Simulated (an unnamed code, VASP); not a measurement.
# The cost of calculations on PbSeO

The system is a slab of composition PbSeO. A run at the HSE06 level (3 atoms, 6×6×1 k mesh) finished in 1.8 min in the unnamed code, on 4 threads of an Arm Neoverse V1.

Cell: 3 atoms, edges of 3.667, 3.667 and 29.554 Å, angles of 90°, 90° and 120°. Single points, computed with the unnamed code. Settings: no spin polarisation.

| Method | Basis | k mesh | Gap (eV) | Largest force (eV/Å) | Wall time | Hardware | Notes |
| --- | --- | --- | --- | --- | --- | --- | --- |
| PBE | PAW, 420 eV | 6×6×1 | none | 0.383 | 2.4 s | 4 threads, Arm Neoverse V1 | also forces and stress |
| r²SCAN | PAW, 500 eV | 6×6×1 | none | – | 7.0 s | 1 × NVIDIA H100 + 2 threads, AMD EPYC 7R13 (Zen 3) | also bands on a path and Wannier functions |
| r²SCAN | PAW, 500 eV | 12×12×1 | none | 0.004 | 24 s | 2 threads, Arm Neoverse V1 | also forces, stress and bands on a path |
| HSE06 | PAW, 420 eV | 6×6×1 | none | 0.421 | 1.8 min | 4 threads, Arm Neoverse V1 | also forces and stress |
| PBE0 | PAW, 420 eV | 6×6×1 | none | 0.446 | 1.8 min | 4 threads, Arm Neoverse V2 | also forces and stress |

At the same numerical settings on the same kind of machine, HSE06 took about 46 times as long as PBE. No ratio to PBE is drawn for r²SCAN (GPU), r²SCAN (CPU) or PBE0, since the runs differ in hardware or settings.

The cell is the same as above. Single points with forces and stress, computed with VASP 6.6.1. Settings: a 6×6×1 k mesh; no spin polarisation. Hardware for each run: 1 MPI rank on an AMD EPYC (Zen 5).

| Method | Basis | Gap (eV) | Largest force (eV/Å) | Notes |
| --- | --- | --- | --- | --- |
| PBE | PAW (O, Pb_d, Se), 520 eV | none | 0.393 |  |
| r²SCAN | PAW (O, Pb_d, Se), 580 eV | none | 0.187 |  |
| HSE06 | PAW (O, Pb_d, Se), 520 eV | none | 0.435 | also fields on a grid |

The starting cell is the same as above. Relaxation of the atoms and part of the cell, computed with the unnamed code. Settings: plane waves to 420 eV with PAW; a 6×6×1 k mesh; no spin polarisation. HSE06 took 6.5 min on 4 threads of an Arm Neoverse V2. Result: no gap.

Another structure of this composition, at the start: 3 atoms, edges of 3.690, 3.690 and 29.554 Å, angles of 90°, 90° and 120°. Relaxations of the atoms and part of the cell, run with the unnamed code. Further output: fields on a grid. Settings: a 12×12×1 k mesh; no spin polarisation. Hardware for each run: 4 threads of an Arm Neoverse V2.

| Method | Basis | Gap (eV) | Wall time |
| --- | --- | --- | --- |
| PBEsol | PAW, 420 eV | none | 20 s |
| r²SCAN | PAW, 500 eV | none | 57 s |

No ratio is drawn from the two times, since the runs differ in settings.

The HSE06 (unnamed code, single point) run was launched with `dft run input.yaml --threads 4 --pin off --max-ram 4608MiB --backend cpu --events-out ev --progress --plain --runs-dir out`.

Each time is the wall time of a single run on a host shared with other jobs, which makes it rough. Other jobs may have used the GPU too. The times of the unnamed code are those of a development build of December 2026. The results hold for the settings shown, and need not be converged.
